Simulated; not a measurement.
# Fe2F6: results and run times by method

Fe2F6 has 8 atoms, and is taken here as neutral and with spin multiplicity 1. A run at the CCSD(T)/def2-SVP level (146 basis functions) took 2.0 min, on 4 threads of an Intel Xeon 6975P-C (Granite Rapids), building on an earlier run. Every run below took under five minutes.

Neighbour distances: Fe–Fe 2.29 Å, Fe–F 1.69 to 2.18 Å. Single points, run with an electronic-structure code. Settings: no search from other starts. Each one ran with 4 threads of an Intel Xeon 6975P-C (Granite Rapids).

| Method | Basis | Energy (hartree) | Correlation energy (hartree) | HOMO–LUMO gap (eV) | Dipole (D) | Wall time | Notes |
| --- | --- | --- | --- | --- | --- | --- | --- |
| BLYP-D4 | def2-TZVP (276 functions) | −3126.97788 | – | 0.26 | – | 2.8 s | started from an earlier run |
| PBE-D4 | def2-TZVP (276 functions) | −3125.83120 | – | 0.14 | 4.90 | 3.9 s | started from an earlier run; also forces |
| r²SCAN-D4 | def2-TZVP (276 functions) | −3126.54707 | – | 0.74 | – | 5.0 s | started from an earlier run |
| HF | STO-3G (66 functions) | −3085.61816 | – | 10.07 | – | 1.8 s |  |
| PBE0-D4 | def2-TZVP (276 functions) | −3125.71791 | – | 3.63 | – | 11 s | started from an earlier run |
| r²SCANh-D4 | def2-TZVP (276 functions) | −3126.43463 | – | 2.08 | – | 7.0 s | started from an earlier run |
| ωB97X-V | def2-TZVP (276 functions) | −3126.23113 | – | 8.00 | – | 47 s | started from an earlier run |
| MP2 | def2-TZVP (276 functions) | −3124.07217 | −2.63218 | – | – | 52 s | 16 frozen orbitals; started from an earlier run |
| CCSD(T) | def2-SVP (146 functions) | −3122.36359 | −2.04570 | – | – | 2.0 min | 16 frozen orbitals; started from an earlier run |

No ratio to PBE-D4/def2-TZVP is drawn for the higher levels, since the runs differ in settings. The T1 diagnostic reaches 0.059, so coupled cluster is less dependable here than usual.

The CCSD(T)/def2-SVP run was launched with `dft run in.yaml --threads 4 --pin off --events-out ev --progress --plain --max-ram 4787MiB`.

Times are wall-clock times, each measured once on a shared host, where other jobs can slow it. The program was a development build of December 2026, and later builds may differ in speed. The results hold for the settings shown, and need not be converged.
